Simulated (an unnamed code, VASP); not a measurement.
# CsLi2F3 at 2 levels of theory: results, times and hardware

The system is a crystal of composition CsLi2F3. A relaxation of cell and atoms at the r²SCAN+rVV10 level (6 atoms, 6×6×8 k mesh) finished in 43 min in VASP, with 1 MPI rank on an Intel Xeon.

Starting cell: 6 atoms, space group P6/mmm, edges of 5.499, 5.499 and 2.991 Å, angles of 90°, 90° and 120°, 13.06 Å³ per atom. Relaxation of cell and atoms, computed with VASP 6.6.1. Settings: plane waves to 830 eV with PAW (Cs_sv, F, Li_sv); a 6×6×8 k mesh; no spin polarisation. r²SCAN+rVV10 took 43 min with 1 MPI rank on an Intel Xeon. Result: relaxed volume 12.94 Å³/atom, gap 7.01 eV.

The time of r²SCAN+rVV10 includes a first relaxation with PBE, which took 6.1 min.

Starting cell: 6 atoms, space group P1, edges of 5.581, 5.572 and 2.954 Å, angles of 89.6°, 89.7° and 121.6°, 13.04 Å³ per atom. Relaxation of cell and atoms, run with the unnamed code. Further output: fields on a grid. Settings: plane waves to 420 eV with PAW; a 6×6×6 k mesh; no spin polarisation; PBEsol. Result: relaxed volume 14.02 Å³/atom, gap 7.08 eV.

Each step of the r²SCAN+rVV10 run was launched with `mpirun -np 1 vasp_std > vasp.out`.

Each time is the wall time of a single run on a shared host, where other jobs can slow it. Gaps are read on the k mesh, which can miss the band edges. Results belong to these settings; their convergence is not shown here.
